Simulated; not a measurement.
# C3H4Cl at 6 levels of theory: results, times and hardware

C3H4Cl has 8 atoms, and is taken here with a charge of +1 and with spin multiplicity 1. A run at the CCSD(T)/def2-TZVPP level (191 basis functions) needed 64 s, on 2 threads of an Arm Neoverse V1. Every run below took under five minutes.

Neighbour distances: C–Cl 1.64 to 1.80 Å, C–C 1.31 Å, C–H 1.08 to 1.11 Å. Single points, computed with an electronic-structure code. Settings: def2-TZVPP (191 functions). Each run used 2 threads of an Arm Neoverse V1.

| Method | Energy (hartree) | Correlation energy (hartree) | HOMO–LUMO gap (eV) | Wall time | Notes |
| --- | --- | --- | --- | --- | --- |
| PBE-D4 | −576.13719 | – | – | 2.2 s |  |
| r²SCAN-D4 | −576.36934 | – | – | 4.2 s |  |
| B3LYP-D4 | −576.49810 | – | – | 2.6 s |  |
| PBE0-D4 | −576.17499 | – | 4.44 | 3.0 s |  |
| ωB97M-V | −576.38979 | – | – | 8.5 s |  |
| CCSD(T) | −575.72011 | −0.72027 | – | 64 s | 8 frozen orbitals |

At the same numerical settings on the same kind of machine, r²SCAN-D4 took about 1.9 times as long as PBE-D4, ωB97M-V about 3.9 times and CCSD(T) about 29 times.

The CCSD(T) run was launched with `dft run in.yaml --threads 2 --pin off --events-out ev --progress --plain --max-ram 4352MiB`.

Each time is the wall time of a single run on a shared host, where other jobs can slow it. The program was a development build of December 2026, and later builds may differ in speed. Unless noted, its times include a search for a lower state from other starts. Results belong to these settings; their convergence is not shown here.
